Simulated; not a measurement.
# What PBE and PBE0 cost for MgSiNH3O

MgSiNH3O (SMILES O[SiH]=[N][MgH]) has 7 atoms, and is taken here as neutral and with spin multiplicity 1. A geometry optimisation at the PBE0-D4/def2-SVP level (79 basis functions) finished in 2.2 min, on 1 thread of an Intel Xeon at 2.5 GHz (Skylake/Cascade Lake).

Neighbour distances at the start include: Si–O 1.67 Å, Si–N 1.60 Å, Mg–N 1.89 Å, Si–H 1.49 Å. Geometry optimisations, run with an electronic-structure code. Settings: def2-SVP (79 functions). Hardware for each run: 1 thread of an Intel Xeon at 2.5 GHz (Skylake/Cascade Lake).
- PBE-D4: 57 s; energy −620.70025 hartree, dipole 1.05 D
- PBE0-D4: 2.2 min; energy −620.74253 hartree, dipole 1.14 D

No cost ratio is given, because of possibly different numbers of steps. A busy host probably lengthened the run of PBE0-D4.

The PBE0-D4 run was launched with `dft run input.yaml --threads 1 --pin off --max-ram 2560MiB --backend cpu --events-out ev --progress --plain --runs-dir out`.

Times are wall-clock times, each measured once on a shared host, where other jobs can slow it. The program was a development build of December 2026, and later builds may differ in speed. Unless noted, its times include a search for a lower state from other starts. The results hold for the settings shown, and need not be converged.
